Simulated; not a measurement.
The cost of calculations on CH2AuN

CH2AuN (SMILES C#[N+][AuH-]) has 5 atoms, and is taken here as neutral and with spin multiplicity 3, which need not be its ground state. A run at the PBE0/def2-TZVPD level (135 basis functions) took 12 s, on 1 thread of an Arm Neoverse V2. Every run below took under a minute.

Neighbour distances: Au–N 2.12 Å, C–N 1.15 Å, Au–H 1.58 Å, C–H 1.08 Å. Single point, run with an electronic-structure code. Settings: def2-TZVPD (135 functions); unrestricted; core potential. PBE0 took 12 s on 1 thread of an Arm Neoverse V2. Result: energy −229.52725 hartree.

Another geometry was used too. Neighbour distances: Au–N 1.92 Å, C–N 1.15 Å, Au–H 1.44 Å, C–H 1.06 Å. Single point, computed with an electronic-structure code. Settings: def2-SVP (70 functions); unrestricted; no search from other starts; core potential. r²SCAN-D4 took 18 s on 1 thread of an Arm Neoverse V2. Result: energy −229.50718 hartree.

The PBE0/def2-TZVPD run was launched with:
    dft run input.yaml --threads 1 --pin off --max-ram 2610MiB --events-out events.jsonl --progress --plain --runs-dir runs

Each time is the wall time of a single run on a shared host, where other jobs can slow it. The program was a development build of December 2026, and later builds may differ in speed. Unless noted, its times include a search for a lower state from other starts. Results belong to these settings; their convergence is not shown here.
